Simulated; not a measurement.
# The cost of calculations on C4H4Cl3F

C4H4Cl3F (SMILES FC1CC1(Cl)C(Cl)Cl) has 12 atoms, and is taken here as neutral and with spin multiplicity 1. A run at the CCSD(T)/def2-SVP level (144 basis functions) took 30 s, on 4 threads of an Arm Neoverse V2. Every run below took under a minute.

Neighbour distances: C–Cl 1.77 to 1.80 Å, C–F 1.37 Å, C–C 1.50 to 1.52 Å, C–H 1.10 Å. Single points, computed with an electronic-structure code. Each run used 4 threads of an Arm Neoverse V2.

| Method | Basis | Energy (hartree) | Correlation energy (hartree) | Wall time | Notes |
| --- | --- | --- | --- | --- | --- |
| MP2 | def2-TZVPP (337 functions) | −1633.29302 | −1.47777 | 11 s | 20 frozen orbitals |
| CCSD(T) | def2-SVP (144 functions) | −1632.27593 | −1.23112 | 30 s | 20 frozen orbitals |

No ratio is drawn from the two times, since the runs differ in settings.

Another geometry was used too. Neighbour distances: C–Cl 1.76 to 1.78 Å, C–F 1.36 Å, C–C 1.50 to 1.51 Å, C–H 1.08 to 1.09 Å. Single point, run with an electronic-structure code. Settings: def2-SVP (144 functions); no search from other starts. r²SCAN-D4 took 2.2 s on 4 threads of an Arm Neoverse V2. Result: energy −1634.39031 hartree.

The CCSD(T)/def2-SVP run was launched with `dft run input.yaml --threads 4 --pin off --max-ram 7830MiB --events-out events.jsonl --progress --plain --runs-dir runs`.

Each time is the wall time of a single run on a host shared with other jobs, which makes it rough. The times of the program are those of a development build of December 2026. Unless noted, its times include a search for a lower state from other starts. Results belong to these settings; their convergence is not shown here.
